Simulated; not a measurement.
# What r²SCAN and CCSD(T) cost for CH3Al2Si

CH3Al2Si (SMILES [AlH2][C]1=[Si][AlH]1) has 7 atoms, and is taken here as neutral and with spin multiplicity 2. A run at the CCSD(T)/def2-SVP level (83 basis functions) finished in 5.7 s, on 1 thread of an Intel Xeon 6975P-C (Granite Rapids).

Neighbour distances: Al–Si 2.40 Å, Si–C 1.75 Å, Al–C 1.91 to 1.92 Å, Al–H 1.58 to 1.59 Å. Single points, computed with an electronic-structure code. Settings: unrestricted. Each one ran with 1 thread of an Intel Xeon 6975P-C (Granite Rapids).

| Method | Basis | Energy (hartree) | Correlation energy (hartree) | Dipole (D) | Wall time | Notes |
| --- | --- | --- | --- | --- | --- | --- |
| PBE0 | def2-TZVPD (193 functions) | −813.80528 | – | 1.33 | 9.9 s | also forces |
| MP2 | def2-TZVPP (199 functions) | −812.73312 | −0.40032 | – | 13 s | 16 frozen orbitals |
| CCSD(T) | def2-SVP (83 functions) | −812.40383 | −0.38523 | – | 5.7 s | 16 frozen orbitals |

No ratio to PBE0/def2-TZVPD is drawn for MP2/def2-TZVPP or CCSD(T)/def2-SVP, since the runs differ in settings.

Another geometry was used too. Neighbour distances: Al–Si 2.40 Å, Si–C 1.85 Å, Al–C 1.94 to 2.00 Å, Al–H 1.57 to 1.62 Å. Single point, computed with an electronic-structure code. Settings: def2-SVP (83 functions); unrestricted; no search from other starts. r²SCAN-D4 took 2.9 s on 1 thread of an Intel Xeon 6975P-C (Granite Rapids). Result: energy −813.78275 hartree.

The CCSD(T)/def2-SVP run was launched with `dft run input.yaml --threads 1 --pin off --max-ram 2610MiB --events-out events.jsonl --progress --plain --runs-dir runs`.

Each time is the wall time of a single run on a host shared with other jobs, which makes it rough. The times of the program are those of a development build of December 2026. Unless noted, its times include a search for a lower state from other starts. Results belong to these settings; their convergence is not shown here.
